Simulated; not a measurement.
# How long does r²SCAN take for Ca3Tl5?

The system is a crystal of composition Ca3Tl5. A relaxation of cell and atoms at the r²SCAN level (16 atoms, 6×6×4 k mesh) took 6.7 min, on 4 threads of an Intel Xeon at 2.5 GHz (Skylake/Cascade Lake). Every run below took under ten minutes.

Starting cell: 16 atoms, space group Cmcm, edges of 6.622, 6.622 and 10.721 Å, angles of 90°, 90° and 77°, 28.63 Å³ per atom. Relaxations of cell and atoms, computed with an electronic-structure code. Settings: a 6×6×4 k mesh; no spin polarisation.

| Method | Basis | Relaxed volume (Å³/atom) | Gap (eV) | Wall time | Hardware |
| --- | --- | --- | --- | --- | --- |
| PBE | PAW, 420 eV | 29.63 | none | 2.2 min | 4 threads, Intel Xeon 6975P-C (Granite Rapids) |
| r²SCAN | PAW, 500 eV | 28.55 | none | 6.7 min | 4 threads, Intel Xeon at 2.5 GHz (Skylake/Cascade Lake) |

No cost ratio is given, since the runs differ in hardware and settings.

The r²SCAN run was launched with `dft run input.yaml --threads 4 --pin off --max-ram 8192MiB --backend cpu --events-out ev --progress --plain --runs-dir out`.

Each time is the wall time of a single run on a host shared with other jobs, which makes it rough. The program was a development build of December 2026, and later builds may differ in speed. Results belong to these settings; their convergence is not shown here.
